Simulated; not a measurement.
# The cost of calculations on C4HF3N2

C4HF3N2 (SMILES Fc1cnc(F)c(F)n1) has 10 atoms, and is taken here as neutral and with spin multiplicity 1. A run at the CCSD(T)/def2-SVP level (131 basis functions) needed 32 s, on 4 threads of an Arm Neoverse V1. Every run below took under a minute.

Neighbour distances: C–F 1.32 to 1.33 Å, C–N 1.31 to 1.34 Å, C–C 1.40 to 1.41 Å, C–H 1.09 Å. Single points, computed with an electronic-structure code. Each run used 4 threads of an Arm Neoverse V1.

| Method | Basis | Energy (hartree) | Correlation energy (hartree) | Wall time | Notes |
| --- | --- | --- | --- | --- | --- |
| MP2 | def2-TZVPP (293 functions) | −561.20406 | −1.73393 | 8.4 s | 9 frozen orbitals |
| CCSD(T) | def2-SVP (131 functions) | −560.22540 | −1.43054 | 32 s | 9 frozen orbitals |

No cost ratio is given, since the runs differ in settings.

Another geometry was used too. Neighbour distances: C–F 1.32 to 1.33 Å, C–N 1.31 to 1.32 Å, C–C 1.39 to 1.40 Å, C–H 1.08 Å. Single point, run with an electronic-structure code. Settings: def2-SVP (131 functions); no search from other starts. r²SCAN-D4 took 1.8 s on 4 threads of an Arm Neoverse V1. Result: energy −561.35174 hartree.

The CCSD(T)/def2-SVP run was launched with `dft run input.yaml --threads 4 --pin off --max-ram 7830MiB --events-out events.jsonl --progress --plain --runs-dir runs`.

Times are wall-clock times, each measured once on a host shared with other jobs, which makes it rough. The times of the program are those of a development build of December 2026. Unless noted, its times include a search for a lower state from other starts. Results belong to these settings; their convergence is not shown here.
